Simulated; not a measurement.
# LaNi8Si6: results and run times by method

The system is a supercell of composition LaNi8Si6. A run at the r²SCAN level (15 atoms, 4×4×4 k mesh) finished in 41 s, on 8 threads of an Arm Neoverse V2.

Cell: 15 atoms, edges of 6.549, 7.599 and 6.160 Å, angles of 55.7°, 73.4° and 51°, 13.03 Å³ per atom. Single points with forces, run with an electronic-structure code. Settings: a 4×4×4 k mesh; no spin polarisation. Each one ran with 8 threads of an Arm Neoverse V2.

| Method | Basis | Gap (eV) | Largest force (eV/Å) | Wall time |
| --- | --- | --- | --- | --- |
| LDA | PAW (an earlier set), 420 eV | none | 0.294 | 15 s |
| PBEsol | PAW (an earlier set), 420 eV | none | 0.120 | 15 s |
| r²SCAN | PAW (an earlier set), 500 eV | none | 0.265 | 41 s |

No ratio to LDA is drawn for r²SCAN, since the runs differ in settings.

The r²SCAN run was launched with `dft run input.yaml --threads 8 --pin off --max-ram 19783MiB --backend cpu --events-out ev --progress --plain --runs-dir out`.

Times are wall-clock times, each measured once on a host shared with other jobs, which makes it rough. The times of the program are those of a development build of December 2026. The results hold for the settings shown, and need not be converged.
